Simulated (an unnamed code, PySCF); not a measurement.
Timings for C4H8N2: r²SCAN and more

C4H8N2 (SMILES CC=NN=CC) has 14 atoms, and is taken here as neutral and with spin multiplicity 1. An NMR calculation at the PBE0/pcSseg-1 level (142 basis functions) finished in PySCF.

Neighbour distances: N–N 1.40 Å, C–N 1.26 Å, C–C 1.48 to 1.49 Å, C–H 1.09 to 1.10 Å. Single points, run with the unnamed code. Each one ran with 2 threads of an Intel Xeon at 2.7 GHz.

Method     Basis                     Energy (hartree)  Wall time  Notes
r²SCAN-D4  def2-SVP (124 functions)  −266.32963        1.9 s      no search from other starts
HF         STO-3G (38 functions)     −261.68255        0.37 s

No cost ratio is given, since the runs differ in settings.

Another geometry was used too. Neighbour distances: N–N 1.29 Å, C–N 1.26 Å, C–C 1.49 to 1.50 Å, C–H 1.08 to 1.09 Å. NMR calculation with field gradients and fields on a grid, computed with PySCF 2.14.0 (with in-house routines). Settings: pcSseg-1 (142 functions); density fitting; PBE0. Result: mean C shielding 113.5 ppm, mean H shielding 28.71 ppm, HOMO–LUMO gap 6.80 eV.

The r²SCAN-D4/def2-SVP run was launched with:
    dft run input.yaml --threads 2 --pin off --max-ram 4350MiB --events-out events.jsonl --progress --plain --runs-dir runs

Each time is the wall time of a single run on a shared host, where other jobs can slow it. The times of the unnamed code are those of a development build of December 2026. Unless noted, its times include a search for a lower state from other starts. The results hold for the settings shown, and need not be converged.
